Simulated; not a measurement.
# What PBE and HSE06 cost for In20P20H2O

The system is a slab of composition In20P20H2O. A run at the HSE06-D3(BJ) level (43 atoms, 2×2×1 k mesh) finished in 69 s, on one NVIDIA H100 GPU and 2 threads of an AMD EPYC 7R13 (Zen 3). Every run below took under five minutes.

Cell: 43 atoms, edges of 8.300, 11.738 and 23.800 Å, angles of 90°. Single points, run with an electronic-structure code. Settings: a 2×2×1 k mesh; no spin polarisation.

| Method | Basis | Gap (eV) | Largest force (eV/Å) | Wall time | Hardware | Notes |
| --- | --- | --- | --- | --- | --- | --- |
| LDA | PAW, 420 eV | 0.53 | 1.491 | 23 s | 4 threads, Intel Xeon 6975P-C (Granite Rapids) | also forces |
| PBE | PAW, 420 eV | 0.66 | 1.402 | 27 s | 4 threads, Intel Xeon 6975P-C (Granite Rapids) | also forces |
| r²SCAN | PAW, 500 eV | 0.91 | 1.406 | 75 s | 4 threads, Intel Xeon 6975P-C (Granite Rapids) | also forces |
| HSE06-D3(BJ) | PAW, 420 eV | 1.30 | – | 69 s | 1 × NVIDIA H100 + 2 threads, AMD EPYC 7R13 (Zen 3) |  |

No ratio to PBE is drawn for r²SCAN or HSE06-D3(BJ), since the runs differ in hardware or settings. The gap is 0.64 eV wider with HSE06-D3(BJ) than with PBE. The forces show that the atoms are well away from equilibrium.

The r²SCAN run was launched with `dft run input.yaml --threads 4 --pin off --max-ram 8192MiB --backend cpu --events-out ev --progress --plain --runs-dir out`.

Each time is the wall time of a single run on a shared host, where other jobs can slow it. Other jobs may have used the GPU too. The program was a development build of December 2026, and later builds may differ in speed. Gaps lie between the cell's highest filled and lowest empty level on the k mesh. Results belong to these settings; their convergence is not shown here.
